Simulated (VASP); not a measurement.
# What PBE and r²SCAN cost for Mg

The system is a crystal of composition Mg. A relaxation of cell and atoms at the r²SCAN level (3 atoms, 15×15×15 k mesh) took 1.8 h in VASP, with 1 MPI rank on an Intel Xeon.

Starting cell: 3 atoms, space group R-3m, edges of 7.916 Å, angles of 23.2°, 22.55 Å³ per atom. Relaxations of cell and atoms, computed with VASP 6.6.1. Settings: plane waves to 600 eV with PAW (Mg); a 15×15×15 k mesh; no spin polarisation.
- LDA: 27 min with 1 MPI rank on an AMD EPYC (Zen 5); relaxed volume 21.49 Å³/atom, no gap
- PBE: 13 min with 1 MPI rank on an Intel Xeon 6975P-C (Granite Rapids); relaxed volume 22.91 Å³/atom, no gap
- r²SCAN: 1.8 h with 1 MPI rank on an Intel Xeon; relaxed volume 22.46 Å³/atom, no gap

No ratio to PBE is drawn for r²SCAN, since the runs differ in hardware and settings. The cell relaxes to 22.46 Å³ per atom with r²SCAN, against 22.91 with PBE. The time of r²SCAN includes a first step with PBE, which took 8.2 min. A busy host probably lengthened the run of PBE.

Each step of the r²SCAN run was launched with `mpirun -np 1 vasp_std > vasp.out`.

Times are wall-clock times, each measured once on a shared host, where other jobs can slow it. The results hold for the settings shown, and need not be converged.
